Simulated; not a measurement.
# CH4NSi: results and run times by method

CH4NSi (SMILES C[SiH]=[N-]) has 7 atoms, and is taken here with a charge of −1 and with spin multiplicity 1. A run at the CCSD(T)/def2-TZVPPD level (190 basis functions) took 47 s, on 2 threads of an Arm Neoverse V1.

Neighbour distances: Si–N 1.59 Å, Si–C 1.91 Å, Si–H 1.53 Å, C–H 1.09 to 1.10 Å. Single points, computed with an electronic-structure code. Settings: def2-TZVPPD (190 functions). Each run used 2 threads of an Arm Neoverse V1.
- PBE-D4: 2.2 s; energy −384.49930 hartree
- r²SCAN-D4: 4.6 s; energy −384.67806 hartree
- B3LYP-D4: 3.2 s; energy −384.79591 hartree
- PBE0-D4: 2.9 s; energy −384.52142 hartree, HOMO–LUMO gap 3.69 eV
- ωB97M-V: 11 s; energy −384.69149 hartree
- CCSD(T) (7 frozen orbitals): 47 s; energy −384.12233 hartree, correlation energy −0.58681 hartree

On like hardware and at like settings, r²SCAN-D4 took about 2.1 times as long as PBE-D4, ωB97M-V about 5.1 times and CCSD(T) about 22 times. The highest filled level lies above zero in at least one run, where the extra charge is then held only by the finite basis.

The CCSD(T) run was launched with `dft run in.yaml --threads 2 --pin off --events-out ev --progress --plain --max-ram 4352MiB`.

Each time is the wall time of a single run on a host shared with other jobs, which makes it rough. The times of the program are those of a development build of December 2026. Unless noted, its times include a search for a lower state from other starts. Results belong to these settings; their convergence is not shown here.
